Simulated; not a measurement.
# How long does CCSD(T) take for C5H10Si?

C5H10Si (SMILES C=CC1([SiH3])CC1) has 16 atoms, and is taken here as neutral and with spin multiplicity 1. A run at the CCSD(T)/def2-SVP level (138 basis functions) took 13 s, on 2 threads of an Intel Xeon 6975P-C (Granite Rapids). Every run below took under a minute.

Neighbour distances: Si–C 1.89 Å, C–C 1.35 to 1.53 Å, Si–H 1.50 to 1.51 Å, C–H 1.10 to 1.11 Å. Single points, computed with an electronic-structure code. Each one ran with 2 threads of an Intel Xeon 6975P-C (Granite Rapids).

| Method | Basis | Energy (hartree) | Correlation energy (hartree) | Wall time | Notes |
| --- | --- | --- | --- | --- | --- |
| MP2 | def2-TZVPP (337 functions) | −485.07290 | −0.96067 | 11 s | 10 frozen orbitals |
| CCSD(T) | def2-SVP (138 functions) | −484.69302 | −0.89153 | 13 s | 10 frozen orbitals |

No cost ratio is given, since the runs differ in settings.

Another geometry was used too. Neighbour distances: Si–C 1.89 Å, C–C 1.32 to 1.51 Å, Si–H 1.46 Å, C–H 1.08 Å. Single point, run with an electronic-structure code. Settings: def2-SVP (138 functions); no search from other starts. r²SCAN-D4 took 2.2 s on 2 threads of an Intel Xeon 6975P-C (Granite Rapids). Result: energy −485.59498 hartree, HOMO–LUMO gap 5.63 eV.

The CCSD(T)/def2-SVP run was launched with `dft run input.yaml --threads 2 --pin off --max-ram 5220MiB --events-out events.jsonl --progress --plain --runs-dir runs`.

Times are wall-clock times, each measured once on a shared host, where other jobs can slow it. The times of the program are those of a development build of December 2026. Unless noted, its times include a search for a lower state from other starts. Results belong to these settings; their convergence is not shown here.
